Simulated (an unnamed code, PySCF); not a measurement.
```yaml
atoms:
  - { symbol: Al, position_ang: [-1.0999, 0.3319, -0.6601] }
  - { symbol: H, position_ang: [-0.8787, -1.1490, -0.1369] }
  - { symbol: H, position_ang: [-1.1538, 0.4109, -2.2622] }
  - { symbol: H, position_ang: [-2.1920, 1.0689, 0.2487] }
  - { symbol: H, position_ang: [1.0479, 0.1800, 0.3592] }
  - { symbol: O, position_ang: [0.6460, 0.9658, -0.1284] }
  - { symbol: H, position_ang: [0.3434, -1.2202, 0.6152] }
  - { symbol: O, position_ang: [1.0765, -1.0181, 0.9038] }
  - { symbol: H, position_ang: [1.1617, 1.4132, -0.8105] }
  - { symbol: H, position_ang: [1.0489, -0.9834, 1.8714] }
```

Computed with PySCF, PBE0/def2-SVP.

[The picture that belongs here is missing.]

AlH₅O···H₂O. The HOMO−1 on the plane of atoms Al1, O6 and H5 (values in Å⁻³ᐟ²; the overall sign is arbitrary).

### Describe this orbital and give its energy.

Its weight (Hirshfeld) is mainly on Al1 (35 %), H3 (30 %) and H2 (30 %). Its energy is −7.64 eV.

Cost: the PBE0-D4/def2-TZVP run behind this (10 atoms in its input) took 31 s on 2 threads (processor not recorded). The program was a development build of the unnamed code.
